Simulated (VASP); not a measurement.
What PBE and r²SCAN cost for Te2S3

The system is a crystal of composition Te2S3. A relaxation of cell and atoms at the r²SCAN level (5 atoms, 6×6×4 k mesh) took 83 min in VASP, with 1 MPI rank on an Intel Xeon.

Starting cell: 5 atoms, space group P-3m1, edges of 4.540, 4.540 and 7.063 Å, angles of 90°, 90° and 120°, 25.21 Å³ per atom. Relaxations of cell and atoms, computed with VASP 6.6.1. Settings: a 6×6×4 k mesh; no spin polarisation. Each run used 1 MPI rank on an Intel Xeon.

Method  Basis                Relaxed volume (Å³/atom)  Gap (eV)  Wall time
PBE     PAW (S, Te), 500 eV  26.94                     none      15 min
r²SCAN  PAW (S, Te), 550 eV  25.89                     none      83 min

No ratio is drawn from the two times, since the runs differ in settings. The time of r²SCAN includes a first relaxation with PBE, which took 32 min.

Each step of the r²SCAN run was launched with:
    mpirun -np 1 vasp_std > vasp.out

Each time is the wall time of a single run on a host shared with other jobs, which makes it rough. Results belong to these settings; their convergence is not shown here.
